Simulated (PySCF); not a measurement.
# C9H15F: results and run times by method

C9H15F (SMILES C=CC1CCCC(F)CC1) has 25 atoms, and is taken here as neutral and with spin multiplicity 1. An NMR calculation at the PBE0/pcSseg-1 level (245 basis functions) took 47 s in PySCF, on 1 thread of an AMD EPYC 7B13 (Zen 3). Every run below took under a minute.

Neighbour distances: C–F 1.39 Å, C–C 1.32 to 1.54 Å, C–H 1.08 to 1.10 Å. NMR calculation, run with PySCF 2.14.0 (with in-house routines). Settings: pcSseg-1 (245 functions); density fitting. PBE0 took 47 s on 1 thread of an AMD EPYC 7B13 (Zen 3). Result: mean C shielding 120.3 ppm, mean H shielding 29.05 ppm, HOMO–LUMO gap 7.95 eV.

Another geometry was used too. Neighbour distances: C–F 1.38 Å, C–C 1.32 to 1.54 Å, C–H 1.08 to 1.10 Å. NMR calculation, computed with PySCF 2.14.0 (with in-house routines). Settings: pcSseg-1 (245 functions); density fitting; continuum solvent, dimethylsulfoxide. OLYP took 53 s on 1 thread of an AMD EPYC 7B13 (Zen 3). Result: mean C shielding 116.5 ppm, mean H shielding 28.87 ppm, HOMO–LUMO gap 5.73 eV.

Times are wall-clock times, each measured once on a host shared with other jobs, which makes it rough. The results hold for the settings shown, and need not be converged.
